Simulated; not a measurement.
Ta3Te6: results and run times by method

Ta3Te6 has 9 atoms, and is taken here with a charge of +1 and with spin multiplicity 1. A run at the PBE0-D4/def2-TZVP level (420 basis functions) finished in 76 s, on 4 threads of an Arm Neoverse V1.

Neighbour distances: Ta–Ta 2.50 to 3.11 Å, Ta–Te 2.54 to 2.86 Å, Te–Te 3.40 Å. Single points, computed with an electronic-structure code. Settings: def2-TZVP (420 functions); no search from other starts; core potential. Each run used 4 threads of an Arm Neoverse V1.

Method     Energy (hartree)  HOMO–LUMO gap (eV)  Wall time  Notes
PBE-D4     −1779.51315       0.06                22 s       started from an earlier run
r²SCAN-D4  −1780.12425       0.12                45 s       started from an earlier run
PBE0-D4    −1779.44562       1.15                76 s

No ratio to PBE-D4 is drawn for r²SCAN-D4 or PBE0-D4, because of different settings or a start from an earlier run.

The PBE0-D4 run was launched with:
    dft run in.yaml --threads 4 --pin off --events-out ev --progress --plain --max-ram 6963MiB

Each time is the wall time of a single run on a shared host, where other jobs can slow it. The times of the program are those of a development build of December 2026. The results hold for the settings shown, and need not be converged.
